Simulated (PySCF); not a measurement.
# The cost of calculations on Al2H3F3

Al2H3F3 has 8 atoms, and is taken here as neutral and with spin multiplicity 1. An NMR calculation at the PBE0/pcSseg-2 level (236 basis functions) took 21 s in PySCF, on 1 thread of an Intel Xeon 6975P-C (Granite Rapids). Every run below took under a minute.

Neighbour distances: Al–Al 2.83 Å, Al–F 1.67 to 1.86 Å, Al–H 1.56 to 1.57 Å. TDDFT calculation with polarisability, run with PySCF 2.14.0 (with in-house routines). Settings: def2-SVPD (141 functions); density fitting. CAM-B3LYP (6 singlets and 2 triplets) took 11 s on 1 thread of an Intel Xeon 6975P-C (Granite Rapids). Result: lowest singlet excitation 6.88 eV, HOMO–LUMO gap 10.52 eV.

The geometry is the same as above. NMR calculation with field gradients, run with PySCF 2.14.0 (with in-house routines). Settings: pcSseg-2 (236 functions); density fitting. PBE0 took 21 s on 1 thread of an Intel Xeon 6975P-C (Granite Rapids). Result: mean H shielding 26.97 ppm, HOMO–LUMO gap 8.20 eV.

Times are wall-clock times, each measured once on a shared host, where other jobs can slow it. Results belong to these settings; their convergence is not shown here.
